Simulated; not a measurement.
# Timings for C2H5O2: PBE, MP2 and more

C2H5O2 (SMILES CC(O)=[OH+]) has 9 atoms, and is taken here with a charge of +1 and with spin multiplicity 1. A run at the MP2/def2-QZVPP level (374 basis functions) finished in 5.8 s, on 4 threads of an AMD EPYC 9R14 (Zen 4). Every run below took under a minute.

Neighbour distances: C–O 1.27 to 1.28 Å, C–C 1.47 Å, O–H 0.97 Å, C–H 1.09 to 1.10 Å. Single points, computed with an electronic-structure code. Each run used 4 threads of an AMD EPYC 9R14 (Zen 4).

| Method | Basis | Energy (hartree) | Correlation energy (hartree) | Wall time | Notes |
| --- | --- | --- | --- | --- | --- |
| LDA | def2-TZVPP | −227.69427 | – | 0.51 s |  |
| PBE-D4 | def2-TZVPP | −229.24575 | – | 0.68 s |  |
| r²SCAN-D4 | def2-TZVPP | −229.38427 | – | 1.3 s |  |
| B3LYP-D4 | def2-TZVPP | −229.51120 | – | 0.91 s |  |
| PBE0-D4 | def2-SVP (81 functions) | −228.98592 | – | 0.38 s |  |
| ωB97M-V | def2-TZVPP | −229.41879 | – | 2.4 s |  |
| B2PLYP | def2-TZVPP | −229.33263 | – | 1.6 s | 4 frozen orbitals |
| MP2 | def2-QZVPP (374 functions) | −229.08850 | −0.84237 | 5.8 s | 4 frozen orbitals |
| CCSD(T) | def2-TZVPP | −229.07307 | −0.83738 | 22 s | 4 frozen orbitals |

At the same numerical settings on the same kind of machine, ωB97M-V/def2-TZVPP took about 1.9 times as long as r²SCAN-D4/def2-TZVPP, B2PLYP/def2-TZVPP about 1.3 times and CCSD(T)/def2-TZVPP about 17 times. No ratio to r²SCAN-D4/def2-TZVPP is drawn for B3LYP-D4/def2-TZVPP, PBE0-D4/def2-SVP or MP2/def2-QZVPP, because of different settings or a very short run.

The MP2/def2-QZVPP run was launched with `dft run input.yaml --threads 4 --pin off --max-ram 10240MiB --backend cpu --events-out ev --progress --plain --runs-dir out`.

Each time is the wall time of a single run on a host shared with other jobs, which makes it rough. The program was a development build of December 2026, and later builds may differ in speed. Unless noted, its times include a search for a lower state from other starts. The results hold for the settings shown, and need not be converged.
